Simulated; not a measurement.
# Timings for Zn2Al3: PBE and r²SCAN

The system is a crystal of composition Zn2Al3. A relaxation of cell and atoms at the r²SCAN level (5 atoms, 6×6×4 k mesh) took 52 s, on 1 thread of an Intel Xeon Platinum 8259CL (Cascade Lake). Every run below took under a minute.

Starting cell: 5 atoms, space group P-3m1, edges of 4.014, 4.014 and 4.883 Å, angles of 90°, 90° and 120°, 13.63 Å³ per atom. Relaxation of cell and atoms, run with an electronic-structure code. Settings: plane waves to 500 eV with PAW; a 6×6×4 k mesh; no spin polarisation. r²SCAN took 52 s on 1 thread of an Intel Xeon Platinum 8259CL (Cascade Lake). Result: relaxed volume 17.25 Å³/atom, no gap.

Starting cell: 5 atoms, space group P-3m1, edges of 4.054, 4.054 and 4.933 Å, angles of 90°, 90° and 120°, 14.04 Å³ per atom. Relaxation of cell and atoms, computed with an electronic-structure code. Settings: plane waves to 420 eV with PAW; a 6×6×4 k mesh; no spin polarisation. PBE took 9.8 s on 1 thread of an Intel Xeon 6975P-C (Granite Rapids). Result: relaxed volume 17.78 Å³/atom, no gap.

The r²SCAN run was launched with `dft run input.yaml --threads 1 --pin off --max-ram 2560MiB --backend cpu --events-out ev --progress --plain --runs-dir out`.

Times are wall-clock times, each measured once on a host shared with other jobs, which makes it rough. The program was a development build of December 2026, and later builds may differ in speed. The results hold for the settings shown, and need not be converged.
